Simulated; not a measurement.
# What LDA and CCSD(T) cost for B2Si2H8

B2Si2H8 (SMILES B[SiH](B)[SiH3]) has 12 atoms, and is taken here as neutral and with spin multiplicity 1. A run at the CCSD(T)/def2-TZVPP level (258 basis functions) took 5.6 min, on 2 threads of an Intel Xeon Platinum 8488C (Sapphire Rapids).

Neighbour distances: Si–Si 2.37 Å, B–Si 1.98 Å, Si–H 1.49 Å, B–H 1.19 to 1.20 Å. Single points, computed with an electronic-structure code. Each one ran with 2 threads of an Intel Xeon Platinum 8488C (Sapphire Rapids).

| Method | Basis | Energy (hartree) | Correlation energy (hartree) | HOMO–LUMO gap (eV) | Dipole (D) | Wall time | Notes |
| --- | --- | --- | --- | --- | --- | --- | --- |
| LDA | def2-TZVPP (258 functions) | −630.46804 | – | 3.38 | – | 1.9 s |  |
| BLYP-D4 | def2-TZVPP (258 functions) | −633.41525 | – | 3.65 | – | 3.2 s |  |
| B97M-V | def2-TZVPP (258 functions) | −633.32472 | – | 4.10 | – | 9.5 s |  |
| r²SCAN-D4 | def2-TZVPP (258 functions) | −633.35351 | – | 4.13 | 0.07 | 5.5 s | also forces |
| HSE06-D4 | def2-TZVPP (258 functions) | −633.10923 | – | 4.76 | – | 4.0 s |  |
| PBE0-D4 | def2-TZVPP (258 functions) | −633.12787 | – | 5.53 | – | 4.6 s |  |
| ωB97X-V | def2-TZVPP (258 functions) | −633.34516 | – | 9.81 | – | 10 s |  |
| B2PLYP | def2-TZVPP (258 functions) | −633.13802 | – | – | – | 7.5 s | 12 frozen orbitals |
| MP2 | 6-31G* (80 functions) | −632.08569 | −0.30574 | – | – | 1.4 s | 12 frozen orbitals; also forces |
| RPA@PBE | def2-TZVPP (258 functions) | −632.72198 | −0.92420 | – | – | 7.0 s | 12 frozen orbitals |
| CCSD(T) | def2-TZVPP (258 functions) | −632.40222 | −0.54918 | – | – | 5.6 min | 12 frozen orbitals |

On like hardware and at like settings, B2PLYP/def2-TZVPP took about 4.0 times as long as LDA/def2-TZVPP, RPA@PBE/def2-TZVPP about 3.8 times and CCSD(T)/def2-TZVPP about 180 times. No ratio to LDA/def2-TZVPP is drawn for r²SCAN-D4/def2-TZVPP or MP2/6-31G*, since the runs differ in settings.

The CCSD(T)/def2-TZVPP run was launched with `dft run in.yaml --threads 2 --pin off --events-out ev --progress --plain --max-ram 4352MiB`.

Times are wall-clock times, each measured once on a shared host, where other jobs can slow it. The times of the program are those of a development build of December 2026. Unless noted, its times include a search for a lower state from other starts. The results hold for the settings shown, and need not be converged.
